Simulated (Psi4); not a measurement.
What B3LYP and B2PLYP cost for CH3BFN

CH3BFN has 7 atoms, and is taken here with a charge of +1 and with spin multiplicity 2. A run at the B2PLYP/def2-SVPD level (107 basis functions) needed 30 s in Psi4, on 1 thread of an Intel Xeon 6975P-C (Granite Rapids). Every run below took under a minute.

Neighbour distances include: B–F 1.39 Å, C–N 1.14 Å, B–N 1.50 Å, C–H 1.06 Å. Single points, computed with Psi4 1.11. Settings: def2-SVPD (107 functions); unrestricted.

Method  Energy (hartree)  Wall time  Hardware                                                     Notes
B3LYP   −218.83006        45 s       1 thread, Intel Xeon Platinum 8275CL (Skylake/Cascade Lake)
BHLYP   −218.70701        48 s       1 thread, Intel Xeon Platinum 8275CL (Skylake/Cascade Lake)
B2PLYP  −218.63051        30 s       1 thread, Intel Xeon 6975P-C (Granite Rapids)                4 frozen orbitals; density fitting for correlation

No ratio to B3LYP is drawn for B2PLYP, since the runs differ in hardware and settings.

The B2PLYP run was launched with:
    psi4 -n 1 ch3bfn.in ch3bfn.out

Times are wall-clock times, each measured once on a host shared with other jobs, which makes it rough. Results belong to these settings; their convergence is not shown here.
